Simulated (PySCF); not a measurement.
# What B97-D and PBE0 cost for C7H8Se

C7H8Se (SMILES Cc1cccc([SeH])c1) has 16 atoms, and is taken here as neutral and with spin multiplicity 1. A TDDFT calculation at the PBE0/def2-SVPD level (245 basis functions) took 48 s in PySCF, on 1 thread of an Arm Neoverse V2. Every run below took under a minute.

Neighbour distances: C–Se 1.92 Å, C–C 1.38 to 1.50 Å, Se–H 1.45 Å, C–H 1.08 to 1.09 Å. TDDFT calculations with polarisability, computed with PySCF 2.14.0 (with in-house routines). Settings: density fitting. Each run used 1 thread of an Arm Neoverse V2.

| Method | Basis | Lowest singlet excitation (eV) | HOMO–LUMO gap (eV) | Wall time | Notes |
| --- | --- | --- | --- | --- | --- |
| B97-D | STO-3G (61 functions) | 4.93 | 4.64 | 8.4 s | 1 singlet and 2 triplets; Tamm–Dancoff |
| PBE0 | def2-SVPD (245 functions) | 4.56 | 5.77 | 48 s | 6 singlets and 2 triplets; also fields on a grid |

No ratio is drawn from the two times, since the runs differ in settings.

Times are wall-clock times, each measured once on a shared host, where other jobs can slow it. Results belong to these settings; their convergence is not shown here.
